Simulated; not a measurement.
# What PBE and CCSD(T) cost for Si2NH7F2

Si2NH7F2 has 12 atoms, and is taken here as neutral and with spin multiplicity 1. A run at the CCSD(T)/def2-TZVPP level (275 basis functions) needed 40 s, on one NVIDIA H100 GPU and 5 threads of an AMD EPYC 7R13 (Zen 3). Every run below took under five minutes.

Neighbour distances: Si–Si 2.35 Å, Si–F 1.60 Å, Si–H 1.48 to 1.49 Å, N–H 1.01 Å. No bond of normal length joins Si2H4F2 and NH3, which come within 2.72 Å. The geometry need not be a minimum. Single points, run with an electronic-structure code.

| Method | Basis | Energy (hartree) | Correlation energy (hartree) | HOMO–LUMO gap (eV) | Wall time | Hardware | Notes |
| --- | --- | --- | --- | --- | --- | --- | --- |
| BLYP-D4 | def2-TZVPP (275 functions) | −837.86319 | – | – | 1.6 s | 5 threads, AMD EPYC 7R13 (Zen 3) |  |
| PBE-D4 | def2-TZVPP (275 functions) | −837.33268 | – | – | 1.5 s | 5 threads, AMD EPYC 7R13 (Zen 3) |  |
| B97M-V | def2-TZVPP (275 functions) | −837.66654 | – | – | 4.2 s | 5 threads, AMD EPYC 7R13 (Zen 3) |  |
| r²SCAN-D4 | def2-TZVPP (275 functions) | −837.73002 | – | – | 2.3 s | 5 threads, AMD EPYC 7R13 (Zen 3) |  |
| B3LYP-D4 | def2-TZVPP (275 functions) | −837.96061 | – | – | 2.1 s | 5 threads, AMD EPYC 7R13 (Zen 3) |  |
| PBE0-D4 | def2-TZVPP (275 functions) | −837.39688 | – | 7.94 | 2.2 s | 5 threads, AMD EPYC 7R13 (Zen 3) |  |
| ωB97M-V | def2-TZVPP (275 functions) | −837.76716 | – | – | 4.9 s | 5 threads, AMD EPYC 7R13 (Zen 3) |  |
| PBE-QIDH | def2-TZVPP (275 functions) | −837.19461 | – | – | 4.2 s | 5 threads, AMD EPYC 7R13 (Zen 3) | 13 frozen orbitals |
| MP2 | def2-QZVPP (521 functions) | −836.63710 | −1.06912 | – | 29 s | 1 × NVIDIA H100 + 5 threads, AMD EPYC 7R13 (Zen 3) | 13 frozen orbitals |
| RPA@PBE | def2-TZVPP (275 functions) | −837.07745 | −1.61221 | – | 3.6 s | 5 threads, AMD EPYC 7R13 (Zen 3) | 13 frozen orbitals |
| CCSD(T) | def2-TZVPP (275 functions) | −836.59937 | −1.06234 | – | 40 s | 1 × NVIDIA H100 + 5 threads, AMD EPYC 7R13 (Zen 3) | 13 frozen orbitals |

On like hardware and at like settings, ωB97M-V/def2-TZVPP took about 3.3 times as long as PBE-D4/def2-TZVPP, PBE-QIDH/def2-TZVPP about 2.8 times and RPA@PBE/def2-TZVPP about 2.4 times. No ratio to PBE-D4/def2-TZVPP is drawn for MP2/def2-QZVPP or CCSD(T)/def2-TZVPP, since the runs differ in hardware or settings.

Neighbour distances at the start include: Si–Si 2.37 Å, Si–F 1.62 Å, Si–N 2.18 Å, Si–H 1.49 to 1.51 Å. Geometry optimisation, run with an electronic-structure code. Settings: def2-TZVP (209 functions). PBE0-D4 took 78 s on one NVIDIA H100 GPU and 5 threads of an AMD EPYC 7R13 (Zen 3). Result: energy −837.39373 hartree, dipole 2.58 D.

The CCSD(T)/def2-TZVPP run was launched with `dft run in.yaml --threads 5 --pin off --events-out ev --progress --plain --max-ram 66560MiB --backend cuda --devices 0, --max-vram 37GiB`.

Times are wall-clock times, each measured once on a host shared with other jobs, which makes it rough. Other jobs may have used the GPU too. The times of the program are those of a development build of December 2026. Unless noted, its times include a search for a lower state from other starts. The results hold for the settings shown, and need not be converged.
